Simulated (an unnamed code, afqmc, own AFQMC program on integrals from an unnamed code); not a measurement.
# Timings for C2H6O2SW: PBE, CCSD(T) and more

C2H6O2SW has 12 atoms, and is taken here as neutral and with spin multiplicity 1. A run at the CCSD(T)/def2-QZVPP level (559 basis functions) took 4.5 min in the unnamed code, on one NVIDIA H100 GPU and 1 thread of an AMD EPYC 7R13 (Zen 3).

Neighbour distances include: W–S 2.14 Å, W–O 1.70 to 1.85 Å, W–C 2.10 Å, C–O 1.40 Å. Single points, computed with the unnamed code. Settings: core potential. Each one ran with one NVIDIA H100 GPU and 1 thread of an AMD EPYC 7R13 (Zen 3).

| Method | Basis | Energy (hartree) | Correlation energy (hartree) | Wall time | Notes |
| --- | --- | --- | --- | --- | --- |
| PBE | def2-TZVP (237 functions) | −695.44099 | – | 4.2 s | unrestricted |
| r²SCAN | def2-TZVP (237 functions) | −695.72044 | – | 4.1 s | unrestricted |
| HF | def2-SVP (136 functions) | −692.64664 | – | 4.8 s | unrestricted |
| B3LYP | def2-TZVP (237 functions) | −695.86590 | – | 3.1 s | unrestricted |
| PBE0 | def2-TZVP (237 functions) | −695.40743 | – | 7.5 s | unrestricted |
| ωB97M-V | def2-TZVP (237 functions) | −695.60311 | – | 6.5 s | unrestricted |
| B2PLYP | def2-TZVP (237 functions) | −695.33039 | – | 4.9 s | 13 frozen orbitals; unrestricted |
| MP2 | def2-QZVPP (559 functions) | −694.48201 | −1.36485 | 19 s | 13 frozen orbitals |
| CCSD(T) | def2-TZVPP (306 functions) | −694.43326 | −1.33909 | 8.0 s | 13 frozen orbitals |
| CCSD(T) | def2-QZVPP (559 functions) | −694.53435 | −1.41719 | 4.5 min | 13 frozen orbitals |

No ratio to PBE/def2-TZVP is drawn for the higher levels, because of different settings or searches for a lower state. MP2/def2-QZVPP gives 96 % of the correlation energy of CCSD(T)/def2-QZVPP.

The geometry is the same as above. Single point, run with afqmc (an in-house AFQMC program). Settings: def2-SVP (136 functions); 38 correlated electrons; integrals made beforehand. AFQMC/CISD (phaseless, with the CISD trial state; statistical error 0.67 millihartree) on one NVIDIA H100 GPU and 2 threads of an AMD EPYC 7R13 (Zen 3). Result: energy −693.74112 hartree.

Another geometry was used too. Neighbour distances include: W–S 2.14 Å, W–O 1.70 to 1.85 Å, W–C 2.11 Å, C–O 1.41 Å. Single points, computed with the unnamed code. Settings: def2-TZVPP (306 functions); core potential. Hardware for each run: 4 threads of an Arm Neoverse V1.

| Method | Energy (hartree) | Correlation energy (hartree) | HOMO–LUMO gap (eV) | Wall time | Notes |
| --- | --- | --- | --- | --- | --- |
| LDA | −692.54799 | – | 3.27 | 2.5 s |  |
| RPA@PBE | −695.27080 | −2.27107 | – | 14 s | 9 frozen orbitals |

With matching settings and hardware, RPA@PBE took about 5.4 times as long as LDA.

The CCSD(T)/def2-QZVPP run was launched with `dft run in.yaml --threads 1 --pin off --events-out ev --progress --plain --max-ram 24576MiB --backend cuda --devices 0, --max-vram 18GiB`.

Each time is the wall time of a single run on a host shared with other jobs, which makes it rough. Other jobs may have used the GPU too. The unnamed code was a development build of December 2026, and later builds may differ in speed. Unless noted, its times include a search for a lower state from other starts. The results hold for the settings shown, and need not be converged.
